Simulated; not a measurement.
The cost of calculations on CH8FGeNOSi

CH8FGeNOSi (SMILES C[N]([GeH3])[SiH](O)F) has 14 atoms, and is taken here as neutral and with spin multiplicity 1. A run at the CCSD(T)/def2-TZVPP level (326 basis functions) finished in 16 s, on one NVIDIA H100 GPU and 2 threads of an AMD EPYC 7R13 (Zen 3).

Neighbour distances include: Ge–N 1.85 Å, Si–F 1.60 Å, Si–O 1.63 Å, Si–N 1.69 Å. Single points, computed with an electronic-structure code. Hardware for each run: one NVIDIA H100 GPU and 2 threads of an AMD EPYC 7R13 (Zen 3).

Method     Basis                       Energy (hartree)  Correlation energy (hartree)  HOMO–LUMO gap (eV)  Dipole (D)  Wall time  Notes
PBE-D4     def2-TZVPP (326 functions)  −2638.74790       –                             5.56                0.57        11 s       also forces
r²SCAN-D4  def2-TZVPP (326 functions)  −2639.34822       –                             6.19                0.57        9.0 s      also forces
PBE0-D4    def2-TZVPP (326 functions)  −2638.84584       –                             7.76                –           12 s
ωB97M-V    def2-TZVPP (326 functions)  −2639.28161       –                             11.71               0.59        11 s       also forces
ωB97X-V    def2-TZVPP (326 functions)  −2639.19236       –                             12.13               –           12 s
B2PLYP     def2-TZVPP (326 functions)  −2638.84391       –                             –                   –           12 s       18 frozen orbitals
MP2        def2-QZVPP (627 functions)  −2637.53256       −1.60078                      –                   –           15 s       18 frozen orbitals
CCSD(T)    def2-TZVPP (326 functions)  −2637.20659       −1.33999                      –                   –           16 s       18 frozen orbitals

No ratio to PBE-D4/def2-TZVPP is drawn for the higher levels, because of different settings or a GPU on a shared host.

The CCSD(T)/def2-TZVPP run was launched with:
    dft run in.yaml --threads 2 --pin off --events-out ev --progress --plain --max-ram 32768MiB --backend cuda --devices 0, --max-vram 18GiB

Each time is the wall time of a single run on a host shared with other jobs, which makes it rough. Other jobs may have used the GPU too. The times of the program are those of a development build of December 2026. Unless noted, its times include a search for a lower state from other starts. Results belong to these settings; their convergence is not shown here.
